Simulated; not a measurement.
# The cost of calculations on C2H8OSi

C2H8OSi has 12 atoms, and is taken here with a charge of +1 and with spin multiplicity 2. A run at the PBE0-D4/def2-TZVP level (178 basis functions) finished in 3.6 s, on 4 threads of an Arm Neoverse V1, building on an earlier run.

Neighbour distances include: Si–O 1.67 Å, Si–C 1.86 Å, C–O 1.41 Å, Si–H 1.50 Å. Single points, run with an electronic-structure code. Settings: def2-TZVP (178 functions); unrestricted; no search from other starts; started from an earlier run. Each run used 4 threads of an Arm Neoverse V1.

| Method | Energy (hartree) | Wall time |
| --- | --- | --- |
| PBE-D4 | −445.14460 | 2.7 s |
| r²SCAN-D4 | −445.37116 | 4.9 s |
| PBE0-D4 | −445.17853 | 3.6 s |

No ratio to PBE-D4 is drawn for r²SCAN-D4 or PBE0-D4, because of a start from an earlier run.

The PBE0-D4 run was launched with `dft run in.yaml --threads 4 --pin off --events-out ev --progress --plain --max-ram 3916MiB`.

Times are wall-clock times, each measured once on a shared host, where other jobs can slow it. The program was a development build of December 2026, and later builds may differ in speed. The results hold for the settings shown, and need not be converged.
